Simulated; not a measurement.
# Timings for Pb4S4: PBE, MP2 and more

Pb4S4 has 8 atoms, and is taken here as neutral and with spin multiplicity 1. A run at the MP2/def2-SVP level (176 basis functions) finished in 2.1 s, on 4 threads of an AMD EPYC 9R45 (Zen 5), building on an earlier run. Every run below took under a minute.

Neighbour distances: Pb–Pb 3.39 Å, Pb–S 2.53 to 2.82 Å. Single points, computed with an electronic-structure code. Settings: no search from other starts; core potential; started from an earlier run. Hardware for each run: 4 threads of an AMD EPYC 9R45 (Zen 5).
- PBE-D4 (def2-TZVP, 348 functions; also forces): 3.5 s; energy −2364.16333 hartree, HOMO–LUMO gap 1.43 eV, dipole 5.17 D
- r²SCAN-D4 (def2-TZVP, 348 functions): 6.5 s; energy −2364.94086 hartree, HOMO–LUMO gap 1.66 eV
- PBE0-D4 (def2-TZVP, 348 functions): 7.5 s; energy −2364.13997 hartree, HOMO–LUMO gap 2.93 eV
- B2PLYP (def2-TZVP, 348 functions; 36 frozen orbitals): 12 s; energy −2363.25966 hartree
- MP2 (def2-SVP, 176 functions; 36 frozen orbitals): 2.1 s; energy −2358.12028 hartree, correlation energy −0.87166 hartree

No ratio to PBE-D4/def2-TZVP is drawn for the higher levels, since the runs differ in settings.

The MP2/def2-SVP run was launched with `dft run in.yaml --threads 4 --pin off --events-out ev --progress --plain --max-ram 4787MiB`.

Each time is the wall time of a single run on a host shared with other jobs, which makes it rough. The program was a development build of December 2026, and later builds may differ in speed. The results hold for the settings shown, and need not be converged.
